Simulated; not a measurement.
# C9H14ClN: results and run times by method

C9H14ClN has 25 atoms, and is taken here with a charge of −1 and with spin multiplicity 2. A run at the PBE0-D4/def2-TZVP level (431 basis functions) took 59 s, on 4 threads of an Arm Neoverse V1, building on an earlier run. Every run below took under a minute.

Neighbour distances: C–N 1.40 to 1.46 Å, C–C 1.38 to 1.53 Å, C–H 1.10 to 1.12 Å. No bond of normal length joins C9H14N and Cl, which come within 2.39 Å. Single points, run with an electronic-structure code. Settings: def2-TZVP (431 functions); unrestricted; no search from other starts; started from an earlier run. Hardware for each run: 4 threads of an Arm Neoverse V1.
- PBE-D4: 17 s; energy −865.82643 hartree
- PBE0-D4: 59 s; energy −865.90856 hartree

No cost ratio is given, because of a start from an earlier run. The highest filled level lies above zero in at least one run, where the extra charge is then held only by the finite basis.

The PBE0-D4 run was launched with `dft run in.yaml --threads 4 --pin off --events-out ev --progress --plain --max-ram 6963MiB`.

Each time is the wall time of a single run on a shared host, where other jobs can slow it. The program was a development build of December 2026, and later builds may differ in speed. Results belong to these settings; their convergence is not shown here.
